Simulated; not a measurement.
# C3H8SiTe: results and run times by method

C3H8SiTe has 13 atoms, and is taken here with a charge of +1 and with spin multiplicity 2. A run at the CCSD(T)/def2-TZVPP level (297 basis functions) needed 30 s, on one NVIDIA H100 GPU and 2 threads of an AMD EPYC 7R13 (Zen 3). Every run below took under a minute.

Neighbour distances include: Si–Te 2.50 Å, C–Te 2.11 Å, Si–C 1.87 Å, C–C 1.32 Å. Single points, run with an electronic-structure code. Settings: unrestricted; core potential.

| Method | Basis | Energy (hartree) | Correlation energy (hartree) | Wall time | Hardware | Notes |
| --- | --- | --- | --- | --- | --- | --- |
| PBE-D4 | def2-TZVPP (297 functions) | −676.09692 | – | 17 s | 1 × NVIDIA H100 + 2 threads, AMD EPYC 7R13 (Zen 3) |  |
| r²SCAN-D4 | def2-TZVPP (297 functions) | −676.41780 | – | 13 s | 1 × NVIDIA H100 + 2 threads, AMD EPYC 7R13 (Zen 3) |  |
| HF | def2-mTZVP (139 functions) | −673.95401 | – | 17 s | 2 threads, AMD EPYC 7R13 (Zen 3) |  |
| B3LYP-D4 | def2-TZVPP (297 functions) | −676.54612 | – | 11 s | 1 × NVIDIA H100 + 2 threads, AMD EPYC 7R13 (Zen 3) |  |
| PBE0-D4 | def2-TZVPP (297 functions) | −676.15875 | – | 11 s | 1 × NVIDIA H100 + 2 threads, AMD EPYC 7R13 (Zen 3) |  |
| ωB97M-V | def2-TZVPP (297 functions) | −676.28647 | – | 10 s | 1 × NVIDIA H100 + 2 threads, AMD EPYC 7R13 (Zen 3) |  |
| B2PLYP | def2-TZVPP (297 functions) | −675.99649 | – | 12 s | 1 × NVIDIA H100 + 2 threads, AMD EPYC 7R13 (Zen 3) | 12 frozen orbitals |
| MP2 | def2-QZVPP (563 functions) | −675.25808 | −1.25029 | 14 s | 1 × NVIDIA H100 + 2 threads, AMD EPYC 7R13 (Zen 3) | 12 frozen orbitals |
| CCSD(T) | def2-TZVPP (297 functions) | −675.11634 | −1.12501 | 30 s | 1 × NVIDIA H100 + 2 threads, AMD EPYC 7R13 (Zen 3) | 12 frozen orbitals |

No ratio to PBE-D4/def2-TZVPP is drawn for the higher levels, because of different settings or searches for a lower state. A busy host probably lengthened several of these runs.

The CCSD(T)/def2-TZVPP run was launched with `dft run in.yaml --threads 2 --pin off --events-out ev --progress --plain --max-ram 32768MiB --backend cuda --devices 0, --max-vram 18GiB`.

Times are wall-clock times, each measured once on a shared host, where other jobs can slow it. Other jobs may have used the GPU too. The times of the program are those of a development build of December 2026. Unless noted, its times include a search for a lower state from other starts. Results belong to these settings; their convergence is not shown here.
